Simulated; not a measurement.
# B2NClF: results and run times by method

B2NClF (SMILES FB1[N]B1Cl) has 5 atoms, and is taken here as neutral and with spin multiplicity 2. A run at the MP2/def2-TZVPP level (166 basis functions) finished in 5.4 s, on 2 threads of an Intel Xeon Platinum 8259CL (Cascade Lake).

Neighbour distances: B–Cl 1.72 Å, B–F 1.30 Å, B–N 1.36 to 1.37 Å, B–B 1.69 Å. Single points, computed with an electronic-structure code. Settings: unrestricted. Hardware for each run: 2 threads of an Intel Xeon Platinum 8259CL (Cascade Lake).

| Method | Basis | Energy (hartree) | Correlation energy (hartree) | Dipole (D) | Wall time | Notes |
| --- | --- | --- | --- | --- | --- | --- |
| PBE0 | def2-TZVPD (197 functions) | −664.28649 | – | 1.06 | 8.7 s | also forces |
| MP2 | def2-TZVPP (166 functions) | −663.72479 | −0.79675 | – | 5.4 s | 9 frozen orbitals |
| CCSD(T) | def2-SVP (74 functions) | −663.18811 | −0.66243 | – | 7.8 s | 9 frozen orbitals |

No ratio to PBE0/def2-TZVPD is drawn for MP2/def2-TZVPP or CCSD(T)/def2-SVP, since the runs differ in settings.

Another geometry was used too. Neighbour distances: B–Cl 1.67 Å, B–F 1.31 Å, B–N 1.37 to 1.38 Å, B–B 1.63 Å. Single point, computed with an electronic-structure code. Settings: def2-SVP (74 functions); unrestricted; no search from other starts. r²SCAN-D4 took 1.9 s on 2 threads of an Intel Xeon Platinum 8259CL (Cascade Lake). Result: energy −664.13546 hartree.

The MP2/def2-TZVPP run was launched with `dft run input.yaml --threads 2 --pin off --max-ram 4350MiB --events-out events.jsonl --progress --plain --runs-dir runs`.

Each time is the wall time of a single run on a host shared with other jobs, which makes it rough. The times of the program are those of a development build of December 2026. Unless noted, its times include a search for a lower state from other starts. Results belong to these settings; their convergence is not shown here.
